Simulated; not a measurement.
# What PBEsol and HSE06 cost for Mg63WSi32

The system is a supercell of composition Mg63WSi32. A run at the HSE06 level (96 atoms, 1×1×1 shifted k mesh) finished in 44 s, on one NVIDIA GB200 GPU and 8 threads of an Arm Neoverse V2. Every run below took under a minute.

Cell: 96 atoms, edges of 12.649 Å, angles of 90°, 21.08 Å³ per atom. Single point with forces, populations and analysis of states, computed with an electronic-structure code. Settings: plane waves to 420 eV with PAW; a 1×1×1 shifted k mesh; no spin polarisation; symmetry off. HSE06 took 44 s on one NVIDIA GB200 GPU and 8 threads of an Arm Neoverse V2. Result: gap 0.37 eV, largest force 0.346 eV/Å.

Starting cell: 96 atoms, edges of 12.649 Å, angles of 90°, 21.08 Å³ per atom. Its atoms' positions may differ from those above. Relaxation of the atoms, computed with an electronic-structure code. Further output: populations. Settings: plane waves to 420 eV with PAW; a 1×1×1 shifted k mesh; no spin polarisation; symmetry off. PBEsol took 4.9 s on one NVIDIA GB200 GPU and 8 threads of an Arm Neoverse V2. Result: gap 0.06 eV.

The HSE06 run was launched with `dft run in.yaml --threads 8 --pin off --max-ram 118750MiB --runs-dir r --events-out ev --progress --plain --backend cuda --devices 0, --max-vram 170GiB`.

Each time is the wall time of a single run on a shared host, where other jobs can slow it. Other jobs may have used the GPU too. The times of the program are those of a development build of December 2026. Gaps lie between the cell's highest filled and lowest empty level on the k mesh. Results belong to these settings; their convergence is not shown here.
